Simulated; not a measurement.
# CH2LiS at 2 levels of theory: results, times and hardware

CH2LiS (SMILES [Li-]1[CH2][S]1) has 5 atoms, and is taken here with a charge of −1 and with spin multiplicity 3, which need not be its ground state. A run at the CCSD(T)/def2-TZVPPD level (144 basis functions) finished in 3.0 min, on 1 thread of an AMD EPYC (Zen 3).

Neighbour distances: C–S 1.72 Å, Li–S 2.33 Å, Li–C 2.33 Å, C–H 1.10 Å. Single points, run with an electronic-structure code. Settings: unrestricted. Each run used 1 thread of an AMD EPYC (Zen 3).
- PBE0 (def2-TZVPD, 118 functions; also forces): 22 s; energy −444.84441 hartree
- CCSD(T) (def2-TZVPPD, 144 functions; 6 frozen orbitals): 3.0 min; energy −444.47172 hartree, correlation energy −0.42761 hartree

No ratio is drawn from the two times, since the runs differ in settings. The highest filled level lies above zero in at least one run, where the extra charge is then held only by the finite basis. A busy host probably lengthened the run of PBE0/def2-TZVPD.

The CCSD(T)/def2-TZVPPD run was launched with `dft run input.yaml --threads 1 --pin off --max-ram 2610MiB --events-out events.jsonl --progress --plain --runs-dir runs`.

Each time is the wall time of a single run on a host shared with other jobs, which makes it rough. The times of the program are those of a development build of December 2026. Unless noted, its times include a search for a lower state from other starts. Results belong to these settings; their convergence is not shown here.
